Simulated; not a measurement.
# Zr31BO63: results and run times by method

The system is a supercell of composition Zr31BO63 with a charge of −1 per cell. A run at the HSE06 level (95 atoms, 1×1×1 k mesh) took 2.2 min, on 8 threads of an Intel Xeon Platinum 8488C (Sapphire Rapids), building on an earlier run. Every run below took under five minutes.

Cell: 95 atoms, edges of 10.241, 10.241 and 10.568 Å, angles of 90°, 11.67 Å³ per atom. Single points with forces, computed with an electronic-structure code. Settings: no spin polarisation. Each one ran with 8 threads of an Intel Xeon Platinum 8488C (Sapphire Rapids).

| Method | Basis | k mesh | Gap (eV) | Largest force (eV/Å) | Wall time | Notes |
| --- | --- | --- | --- | --- | --- | --- |
| PBE | PAW (an earlier set), 420 eV | 2×2×2 shifted | 1.11 | 0.070 | 66 s | started from an earlier run; also populations and analysis of states |
| r²SCAN | PAW (an earlier set), 500 eV | 1×1×1 | 1.32 | 0.219 | 15 s |  |
| HSE06 | PAW (an earlier set), 420 eV | 1×1×1 | 1.91 | 0.332 | 2.2 min | started from an earlier run; also populations and analysis of states |

No ratio to PBE is drawn for r²SCAN or HSE06, since the runs differ in settings.

The HSE06 run was launched with `dft run input.yaml --threads 8 --pin off --max-ram 19783MiB --backend cpu --events-out ev --progress --plain --runs-dir out`.

Times are wall-clock times, each measured once on a host shared with other jobs, which makes it rough. The times of the program are those of a development build of December 2026. Gaps lie between the cell's highest filled and lowest empty level on the k mesh. Results belong to these settings; their convergence is not shown here.
